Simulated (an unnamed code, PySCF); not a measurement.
# GeSiH6S: PBE0 and MP2

GeSiH6S has 9 atoms, and is taken here with a charge of +1 and with spin multiplicity 2. A run at the MP2/def2-TZVP level (158 basis functions) finished in 56 s in PySCF, on 1 thread of an Arm Neoverse V1.

Neighbour distances: Ge–S 2.24 Å, Si–S 2.14 Å, Ge–H 1.53 to 1.54 Å, Si–H 1.49 Å. Single point, run with the unnamed code. Settings: def2-TZVPD (197 functions); unrestricted PBE0. Result: energy −2767.48023 hartree.

Another geometry was used too. Neighbour distances: Ge–S 2.23 Å, Si–S 2.13 Å, Ge–H 1.53 to 1.54 Å, Si–H 1.48 to 1.49 Å. Single point, run with PySCF 2.14.0. Settings: def2-TZVP (158 functions); unrestricted. MP2 (19 frozen orbitals) took 56 s on 1 thread of an Arm Neoverse V1. Result: energy −2765.58144 hartree, correlation energy −0.50666 hartree.

The MP2/def2-TZVP run was launched with `OMP_NUM_THREADS=1 python job.py`.

Times are wall-clock times, each measured once on a host shared with other jobs, which makes it rough. Results belong to these settings; their convergence is not shown here.
